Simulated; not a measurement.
# Timings for C4H6Ge: r²SCAN, CCSD(T) and more

C4H6Ge (SMILES C#CC=[CH][GeH3]) has 11 atoms, and is taken here as neutral and with spin multiplicity 1. A run at the CCSD(T)/def2-SVP level (118 basis functions) took 13 s, on 2 threads of an Intel Xeon 6975P-C (Granite Rapids).

Neighbour distances: Ge–C 1.95 Å, C–C 1.22 to 1.43 Å, Ge–H 1.54 Å, C–H 1.07 to 1.10 Å. Single points, computed with an electronic-structure code. Each one ran with 2 threads of an Intel Xeon 6975P-C (Granite Rapids).

| Method | Basis | Energy (hartree) | Correlation energy (hartree) | Wall time | Notes |
| --- | --- | --- | --- | --- | --- |
| MP2 | def2-TZVPP (256 functions) | −2231.17427 | −0.88336 | 7.8 s | 13 frozen orbitals |
| CCSD(T) | def2-SVP (118 functions) | −2230.67311 | −0.81767 | 13 s | 13 frozen orbitals |

No ratio is drawn from the two times, since the runs differ in settings.

Another geometry was used too. Neighbour distances: Ge–C 1.94 Å, C–C 1.20 to 1.41 Å, Ge–H 1.49 to 1.50 Å, C–H 1.05 to 1.09 Å. Single point, computed with an electronic-structure code. Settings: def2-SVP (118 functions); no search from other starts. r²SCAN-D4 took 1.5 s on 2 threads of an Intel Xeon 6975P-C (Granite Rapids). Result: energy −2232.44851 hartree, HOMO–LUMO gap 4.38 eV.

The CCSD(T)/def2-SVP run was launched with `dft run input.yaml --threads 2 --pin off --max-ram 5220MiB --events-out events.jsonl --progress --plain --runs-dir runs`.

Times are wall-clock times, each measured once on a shared host, where other jobs can slow it. The times of the program are those of a development build of December 2026. Unless noted, its times include a search for a lower state from other starts. The results hold for the settings shown, and need not be converged.
